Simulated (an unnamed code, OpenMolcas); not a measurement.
# Timings for C2H6AlF: PBE, CCSD(T) and more

C2H6AlF (SMILES [CH3][Al]([CH3])[F]) has 10 atoms, and is taken here as neutral and with spin multiplicity 3, which need not be its ground state. A run at the CCSD(T)/def2-SVP level (90 basis functions) needed 2.0 min in the unnamed code, on 1 thread of an Intel Xeon Platinum 8488C (Sapphire Rapids).

Neighbour distances: Al–F 1.66 Å, Al–C 1.94 Å, C–H 1.09 to 1.10 Å. Single points, run with the unnamed code. Settings: def2-SVP (90 functions); unrestricted. Each one ran with 1 thread of an Intel Xeon Platinum 8488C (Sapphire Rapids).

| Method | Energy (hartree) | Correlation energy (hartree) | Wall time | Notes |
| --- | --- | --- | --- | --- |
| BLYP | −421.70172 | – | 27 s |  |
| PBE | −421.41518 | – | 27 s |  |
| r²SCAN | −421.64328 | – | 33 s |  |
| HF | −420.23085 | – | 27 s |  |
| PBE0 | −421.44613 | – | 20 s |  |
| r²SCAN0 | −421.61136 | – | 29 s |  |
| ωB97M-V | −421.63951 | – | 5.0 min |  |
| B2PLYP | −421.45309 | – | 29 s | 8 frozen orbitals |
| MP2 | −420.75788 | −0.52704 | 31 s | 8 frozen orbitals |
| RPA@PBE | −421.10502 | −0.92166 | 40 s | 8 frozen orbitals |
| CCSD(T) | −420.82632 | −0.59547 | 2.0 min | 8 frozen orbitals |

No ratio to PBE is drawn for the higher levels, because of different settings or searches for a lower state. MP2 gives 89 % of the correlation energy of CCSD(T). The T1 diagnostic reaches 0.065, so coupled cluster is less dependable here than usual.

The geometry is the same as above. Single points, run with OpenMolcas 26.06. Settings: def2-SVP (90 functions). Each one ran with 1 thread of an Arm Neoverse V2.

| Method | Energy (hartree) | Dipole (D) | Notes |
| --- | --- | --- | --- |
| PBE | −421.41518 | 3.41 | unrestricted |
| r²SCAN | −421.64329 | 3.69 | unrestricted |
| HF | −420.22748 | 4.53 | unrestricted |
| B3LYP | −421.78248 | 3.82 | unrestricted |
| CCSD(T) | −420.82628 | – | 8 frozen orbitals; restricted open-shell |

The CCSD(T) (unnamed code) run was launched with `dft run in.yaml --threads 1 --pin off --max-ram 3480MiB --events-out events.jsonl --progress --plain --runs-dir runs`.

Each time is the wall time of a single run on a shared host, where other jobs can slow it. The times of the unnamed code are those of a development build of December 2026. Unless noted, its times include a search for a lower state from other starts. Results belong to these settings; their convergence is not shown here.
